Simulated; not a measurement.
# How long does CCSD(T) take for CH10OSeSi3?

CH10OSeSi3 (SMILES C[SiH]([SiH3])[Se][SiH2]O) has 16 atoms, and is taken here as neutral and with spin multiplicity 1. A run at the CCSD(T)/def2-SVP level (164 basis functions) finished in 51 s, on 4 threads of an Arm Neoverse V1. Every run below took under a minute.

Neighbour distances include: Si–Se 2.28 to 2.31 Å, Si–Si 2.34 Å, Si–O 1.67 Å, Si–C 1.88 Å. Single points, computed with an electronic-structure code. Each one ran with 4 threads of an Arm Neoverse V1.
- MP2 (def2-TZVPP, 376 functions; 26 frozen orbitals): 15 s; energy −3386.46334 hartree, correlation energy −1.07010 hartree
- CCSD(T) (def2-SVP, 164 functions; 26 frozen orbitals): 51 s; energy −3385.60826 hartree, correlation energy −0.96830 hartree

No cost ratio is given, since the runs differ in settings.

Another geometry was used too. Neighbour distances include: Si–Se 2.29 to 2.34 Å, Si–Si 2.33 Å, Si–O 1.62 Å, Si–C 1.91 Å. Single point, run with an electronic-structure code. Settings: def2-SVP (164 functions); no search from other starts. r²SCAN-D4 took 2.7 s on 4 threads of an Arm Neoverse V1. Result: energy −3388.67173 hartree.

The CCSD(T)/def2-SVP run was launched with `dft run input.yaml --threads 4 --pin off --max-ram 7830MiB --events-out events.jsonl --progress --plain --runs-dir runs`.

Times are wall-clock times, each measured once on a shared host, where other jobs can slow it. The times of the program are those of a development build of December 2026. Unless noted, its times include a search for a lower state from other starts. Results belong to these settings; their convergence is not shown here.
